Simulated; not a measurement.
# The cost of calculations on Si2H2BrClF

Si2H2BrClF (SMILES F[SiH+][SiH](Cl)Br) has 7 atoms, and is taken here with a charge of +1 and with spin multiplicity 1. A run at the r²SCAN-D4/def2-SVP level (110 basis functions) needed 1.9 s, on 2 threads of an Intel Xeon Platinum 8375C (Ice Lake). Every run below took under ten seconds.

Neighbour distances include: Si–Br 2.20 Å, Si–Cl 1.98 Å, Si–Si 2.41 Å, Si–F 1.58 Å. Single points, computed with an electronic-structure code. Each one ran with 2 threads of an Intel Xeon Platinum 8375C (Ice Lake).

| Method | Basis | Energy (hartree) | HOMO–LUMO gap (eV) | Wall time | Notes |
| --- | --- | --- | --- | --- | --- |
| r²SCAN-D4 | def2-SVP (110 functions) | −3713.34872 | 2.77 | 1.9 s | no search from other starts |
| HF | STO-3G (52 functions) | −3669.54638 | – | 0.38 s |  |

No cost ratio is given, since the runs differ in settings.

The r²SCAN-D4/def2-SVP run was launched with `dft run input.yaml --threads 2 --pin off --max-ram 4350MiB --events-out events.jsonl --progress --plain --runs-dir runs`.

Times are wall-clock times, each measured once on a host shared with other jobs, which makes it rough. The times of the program are those of a development build of December 2026. Unless noted, its times include a search for a lower state from other starts. The results hold for the settings shown, and need not be converged.
